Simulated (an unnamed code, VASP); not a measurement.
How long does r²SCAN take for ZnCSb2?

The system is a crystal of composition ZnCSb2. A run at the r²SCAN level (8 atoms, 6×4×6 k mesh) needed 58 s in the unnamed code, on 2 threads of an Arm Neoverse V2.

Cell: 8 atoms, space group Pmn2_1, edges of 3.941, 8.008 and 5.455 Å, angles of 90°, 21.52 Å³ per atom. Single points with forces, stress and bands on a path, run with the unnamed code. Settings: a 6×4×6 k mesh; no spin polarisation. Hardware for each run: 2 threads of an Arm Neoverse V2.

Method  Basis        Gap (eV)  Pressure (GPa)  Largest force (eV/Å)  Wall time
PBE     PAW, 420 eV  none      2.0             0.083                 34 s
r²SCAN  PAW, 500 eV  none      0.0             0.047                 58 s

No ratio is drawn from the two times, since the runs differ in settings.

Starting cell: 8 atoms, space group Pmn2_1, edges of 3.605, 7.234 and 6.486 Å, angles of 90°, 21.14 Å³ per atom. Relaxation of cell and atoms, computed with VASP 6.6.1. Settings: plane waves to 660 eV with PAW (C, Sb, Zn); a 6×4×4 k mesh; no spin polarisation; r²SCAN+rVV10. Result: relaxed volume 21.38 Å³/atom, no gap.

r²SCAN+rVV10 includes a first relaxation with PBE.

The r²SCAN run was launched with:
    dft run input.yaml --threads 2 --pin off --max-ram 3686MiB --backend cpu --events-out ev --progress --plain --runs-dir out

Each time is the wall time of a single run on a host shared with other jobs, which makes it rough. The unnamed code was a development build of December 2026, and later builds may differ in speed. The results hold for the settings shown, and need not be converged.
